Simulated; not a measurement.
# What HF and PBE0 cost for NaAlF

NaAlF has 3 atoms, and is taken here as neutral and with spin multiplicity 2. A run at the PBE0-D4/def2-SVPD level (65 basis functions) took 2.9 s, on 1 thread of an Intel Xeon Platinum 8488C (Sapphire Rapids).

Neighbour distances: Na–Al 3.27 Å, Al–F 1.71 Å. Single point with forces, computed with an electronic-structure code. Settings: def2-SVPD (65 functions); unrestricted. PBE0-D4 took 2.9 s on 1 thread of an Intel Xeon Platinum 8488C (Sapphire Rapids). Result: energy −504.10118 hartree, dipole 2.33 D.

Another geometry was used too. Neighbour distances: Na–Al 3.56 Å, Al–F 1.45 Å. Single point with forces, computed with an electronic-structure code. Settings: def2-TZVPD (118 functions); unrestricted. HF took 8.3 s on 1 thread of an Arm Neoverse V2. Result: energy −503.29409 hartree, dipole 0.76 D.

The PBE0-D4/def2-SVPD run was launched with `dft run input.yaml --threads 1 --pin off --max-ram 2560MiB --backend cpu --events-out ev --progress --plain --runs-dir out`.

Times are wall-clock times, each measured once on a host shared with other jobs, which makes it rough. The program was a development build of December 2026, and later builds may differ in speed. Unless noted, its times include a search for a lower state from other starts. The results hold for the settings shown, and need not be converged.
